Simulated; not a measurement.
# Timings for C2H3NOSe: HF and r²SCAN

C2H3NOSe (SMILES N=CC=[Se]=O) has 8 atoms, and is taken here as neutral and with spin multiplicity 1. A run at the r²SCAN-D4/def2-SVP level (103 basis functions) needed 0.62 s, on 2 threads of an AMD EPYC 9R45 (Zen 5).

Neighbour distances include: Se–O 1.59 Å, C–Se 1.78 Å, C–N 1.27 Å, C–C 1.43 Å. Single points, computed with an electronic-structure code. Each one ran with 2 threads of an AMD EPYC 9R45 (Zen 5).
- r²SCAN-D4 (def2-SVP, 103 functions; no search from other starts): 0.62 s; energy −2608.87576 hartree
- HF (STO-3G, 41 functions): 0.12 s; energy −2577.43417 hartree

No cost ratio is given, since the runs differ in settings.

The r²SCAN-D4/def2-SVP run was launched with `dft run input.yaml --threads 2 --pin off --max-ram 4350MiB --events-out events.jsonl --progress --plain --runs-dir runs`.

Times are wall-clock times, each measured once on a host shared with other jobs, which makes it rough. The times of the program are those of a development build of December 2026. Unless noted, its times include a search for a lower state from other starts. The results hold for the settings shown, and need not be converged.
